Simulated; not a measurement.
# Ta5Br3 at 2 levels of theory: results, times and hardware

The system is a crystal of composition Ta5Br3. A run at the r²SCAN level (16 atoms, 12×12×1 k mesh) finished in 3.3 min, on 1 thread of an AMD EPYC (Zen 3).

Cell: 16 atoms, space group P-3m1, edges of 3.309, 3.309 and 39.206 Å, angles of 90°, 90° and 120°, 23.23 Å³ per atom. Single points with forces and stress, computed with an electronic-structure code. Settings: no spin polarisation. Each one ran with 1 thread of an AMD EPYC (Zen 3).

| Method | Basis | k mesh | Gap (eV) | Pressure (GPa) | Largest force (eV/Å) | Wall time |
| --- | --- | --- | --- | --- | --- | --- |
| PBE | PAW, 420 eV | 6×6×1 | none | 0.2 | 0.097 | 35 s |
| r²SCAN | PAW, 500 eV | 12×12×1 | none | −1.5 | 0.170 | 3.3 min |

No ratio is drawn from the two times, since the runs differ in settings.

The r²SCAN run was launched with `dft run input.yaml --threads 1 --pin off --max-ram 2560MiB --backend cpu --events-out ev --progress --plain --runs-dir out`.

Times are wall-clock times, each measured once on a shared host, where other jobs can slow it. The program was a development build of December 2026, and later builds may differ in speed. Results belong to these settings; their convergence is not shown here.
